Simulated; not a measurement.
# Timings for AlSiHSO2: HF and r²SCAN

AlSiHSO2 has 6 atoms, and is taken here as neutral and with spin multiplicity 1. A run at the r²SCAN-D4/def2-SVP level (87 basis functions) needed 5.7 s, on 1 thread of an AMD EPYC (Zen 3). Every run below took under ten seconds.

Neighbour distances include: Al–S 2.06 Å, Al–Si 2.65 Å, Si–O 1.59 to 1.80 Å, Al–O 1.77 to 1.97 Å. Single points, run with an electronic-structure code. Each run used 1 thread of an AMD EPYC (Zen 3).

| Method | Basis | Energy (hartree) | Wall time | Notes |
| --- | --- | --- | --- | --- |
| r²SCAN-D4 | def2-SVP (87 functions) | −1080.75900 | 5.7 s | no search from other starts |
| HF | STO-3G (38 functions) | −1066.12752 | 1.1 s |  |

No cost ratio is given, since the runs differ in settings.

The r²SCAN-D4/def2-SVP run was launched with `dft run input.yaml --threads 1 --pin off --max-ram 2610MiB --events-out events.jsonl --progress --plain --runs-dir runs`.

Times are wall-clock times, each measured once on a shared host, where other jobs can slow it. The program was a development build of December 2026, and later builds may differ in speed. Unless noted, its times include a search for a lower state from other starts. The results hold for the settings shown, and need not be converged.
